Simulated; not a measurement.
# What HF and r²SCAN cost for SnSiNHF2

SnSiNHF2 (SMILES [NH]=[Sn]=[Si](F)F) has 6 atoms, and is taken here as neutral and with spin multiplicity 1. A run at the r²SCAN-D4/def2-SVP level (91 basis functions) took 2.5 s, on 1 thread of an Intel Xeon Platinum 8259CL (Cascade Lake).

Neighbour distances: Sn–Si 2.69 Å, Sn–N 1.83 Å, Si–F 1.61 to 1.62 Å, N–H 1.00 Å. Single points, run with an electronic-structure code. Hardware for each run: 1 thread of an Intel Xeon Platinum 8259CL (Cascade Lake).

| Method | Basis | Energy (hartree) | HOMO–LUMO gap (eV) | Wall time | Notes |
| --- | --- | --- | --- | --- | --- |
| r²SCAN-D4 | def2-SVP (91 functions) | −758.51258 | 2.14 | 2.5 s | no search from other starts; core potential |
| HF | STO-3G (52 functions) | −6499.21335 | – | 1.7 s |  |

No cost ratio is given, since the runs differ in settings.

The r²SCAN-D4/def2-SVP run was launched with `dft run input.yaml --threads 1 --pin off --max-ram 2610MiB --events-out events.jsonl --progress --plain --runs-dir runs`.

Times are wall-clock times, each measured once on a host shared with other jobs, which makes it rough. The times of the program are those of a development build of December 2026. Unless noted, its times include a search for a lower state from other starts. The results hold for the settings shown, and need not be converged.
